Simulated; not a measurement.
# W32Se65: results and run times by method

The system is a supercell of composition W32Se65 with a charge of −1 per cell. A run at the HSE06 level (97 atoms, 1×1×1 shifted k mesh) needed 3.7 min, on one NVIDIA H100 GPU and 4 threads of an AMD EPYC 7R13 (Zen 3), building on an earlier run.

Cell: 97 atoms, edges of 13.000, 13.000 and 12.826 Å, angles of 90°, 90° and 120°, 19.35 Å³ per atom. Single points with forces, run with an electronic-structure code. Settings: spin-polarised; total moment held. Each one ran with one NVIDIA H100 GPU and 4 threads of an AMD EPYC 7R13 (Zen 3).
- PBE (plane waves to 420 eV with PAW (an earlier set); 2×2×2 shifted mesh; started from an earlier run; also populations, field gradients and analysis of states): 81 s; no gap, largest force 0.117 eV/Å, net moment 1.00 μB
- r²SCAN (plane waves to 500 eV with PAW (an earlier set); 1×1×1 shifted mesh): 13 s; gap 0.05 eV, largest force 0.506 eV/Å, net moment 1.00 μB
- HSE06 (plane waves to 420 eV with PAW (an earlier set); 1×1×1 shifted mesh; started from an earlier run; also populations, field gradients and analysis of states): 3.7 min; largest force 0.663 eV/Å

No ratio to PBE is drawn for r²SCAN or HSE06, since the runs differ in settings. At one k point in this cell, the results of HSE06 may be off.

Each time is the wall time of a single run on a host shared with other jobs, which makes it rough. Other jobs may have used the GPU too. The program was a development build of December 2026, and later builds may differ in speed. With spin, its times can include a search for a lower state. Gaps lie between the cell's highest filled and lowest empty level on the k mesh. Results belong to these settings; their convergence is not shown here.
